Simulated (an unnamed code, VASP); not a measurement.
# What PBE and PBE0 cost for B15As16

The system is a supercell of composition B15As16 with a charge of −3 per cell. A run at the PBE0 level (31 atoms, 1×1×1 k mesh) needed 5.6 min in VASP, with 1 MPI rank on an Intel Xeon Platinum 8481C (Sapphire Rapids).

Cell: 31 atoms, edges of 8.330 Å, angles of 109.5°, 14.35 Å³ per atom. Single points with forces, run with the unnamed code. Settings: no spin polarisation. Hardware for each run: one NVIDIA H100 GPU and 2 threads of an AMD EPYC 7R13 (Zen 3).
- LDA (plane waves to 420 eV with PAW (an earlier set); 1×1×1 shifted mesh): gap 1.83 eV, largest force 0.163 eV/Å
- PBE (plane waves to 420 eV with PAW (an earlier set); 2×2×2 shifted mesh): gap 1.00 eV, largest force 0.237 eV/Å
- r²SCAN (plane waves to 500 eV with PAW (an earlier set); 1×1×1 shifted mesh): gap 2.14 eV, largest force 0.223 eV/Å

No ratio to PBE is drawn for r²SCAN, since the runs differ in settings.

Cell: 31 atoms, edges of 8.330 Å, angles of 109.5°, 14.35 Å³ per atom. Its atoms' positions may differ from those above. Single points with forces and stress, run with VASP 6.6.1. Settings: plane waves to 420 eV with PAW (As, B); a 1×1×1 k mesh; no spin polarisation.
- PBE: 57 s with 1 MPI rank on an Intel Xeon Platinum 8488C (Sapphire Rapids); largest force 0.055 eV/Å
- PBE0 (PRECFOCK = Fast): 5.6 min with 1 MPI rank on an Intel Xeon Platinum 8481C (Sapphire Rapids); largest force 0.204 eV/Å

No cost ratio is given, since the runs differ in hardware. The time of PBE0 includes a first step with PBE, which took 2.2 min.

Each step of the PBE0 run was launched with `mpirun -np 1 vasp_gam > vasp.out`.

Each time is the wall time of a single run on a shared host, where other jobs can slow it. Gaps lie between the cell's highest filled and lowest empty level on the k mesh. The 1×1×1 mesh is coarse, and a denser one would cost more. Results belong to these settings; their convergence is not shown here.
